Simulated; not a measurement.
# Timings for Si3NH7O: PBE, CCSD(T) and more

Si3NH7O has 12 atoms, and is taken here as neutral and with spin multiplicity 1. A run at the CCSD(T)/def2-TZVPP level (286 basis functions) finished in 4.0 min, on 4 threads of an Arm Neoverse V1. Every run below took under five minutes.

Neighbour distances include: Si–Si 2.43 to 2.48 Å, Si–O 1.62 to 1.76 Å, Si–N 1.68 Å, Si–H 1.47 to 1.61 Å. Single points, computed with an electronic-structure code. Hardware for each run: 4 threads of an Arm Neoverse V1.

| Method | Basis | Energy (hartree) | Correlation energy (hartree) | HOMO–LUMO gap (eV) | Dipole (D) | Wall time | Notes |
| --- | --- | --- | --- | --- | --- | --- | --- |
| PBE-D4 | def2-TZVPP (286 functions) | −1002.20851 | – | 2.52 | 4.05 | 3.4 s | also forces |
| r²SCAN-D4 | def2-TZVPP (286 functions) | −1002.65333 | – | 2.83 | 4.09 | 6.5 s | also forces |
| PBE0-D4 | def2-TZVPP (286 functions) | −1002.29474 | – | 4.31 | – | 4.4 s |  |
| ωB97M-V | def2-TZVPP (286 functions) | −1002.68596 | – | 8.17 | 4.02 | 17 s | also forces |
| ωB97X-V | def2-TZVPP (286 functions) | −1002.61427 | – | 8.51 | – | 11 s |  |
| B2PLYP | def2-TZVPP (286 functions) | −1002.34065 | – | – | – | 8.5 s | 17 frozen orbitals |
| MP2 | def2-QZVPP (534 functions) | −1001.22623 | −0.87217 | – | – | 33 s | 17 frozen orbitals |
| CCSD(T) | def2-TZVPP (286 functions) | −1001.22105 | −0.90092 | – | – | 4.0 min | 17 frozen orbitals |

At the same numerical settings on the same kind of machine, r²SCAN-D4/def2-TZVPP took about 1.9 times as long as PBE-D4/def2-TZVPP, and ωB97M-V/def2-TZVPP about 4.9 times. No ratio to PBE-D4/def2-TZVPP is drawn for the other higher levels, since the runs differ in settings.

The CCSD(T)/def2-TZVPP run was launched with `dft run in.yaml --threads 4 --pin off --events-out ev --progress --plain --max-ram 10444MiB`.

Times are wall-clock times, each measured once on a host shared with other jobs, which makes it rough. The program was a development build of December 2026, and later builds may differ in speed. Unless noted, its times include a search for a lower state from other starts. The results hold for the settings shown, and need not be converged.
